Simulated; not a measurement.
# C4CuO4: results and run times by method

C4CuO4 has 9 atoms, and is taken here as neutral and with spin multiplicity 2. A run at the PBE0-D4/def2-TZVP level (293 basis functions) finished in 2.2 min, on 4 threads of an Arm Neoverse N1. Every run below took under five minutes.

Neighbour distances: Cu–C 2.00 Å, C–O 1.12 Å. Single points, computed with an electronic-structure code. Settings: def2-TZVP (293 functions); unrestricted; no search from other starts. Each run used 4 threads of an Arm Neoverse N1.
- PBE-D4 (started from an earlier run): 29 s; energy −2093.29476 hartree
- PBE0-D4: 2.2 min; energy −2093.24703 hartree

No ratio is drawn from the two times, since the runs differ in settings.

The PBE0-D4 run was launched with `dft run in.yaml --threads 4 --pin off --events-out ev --progress --plain --max-ram 4787MiB`.

Each time is the wall time of a single run on a host shared with other jobs, which makes it rough. The program was a development build of December 2026, and later builds may differ in speed. The results hold for the settings shown, and need not be converged.
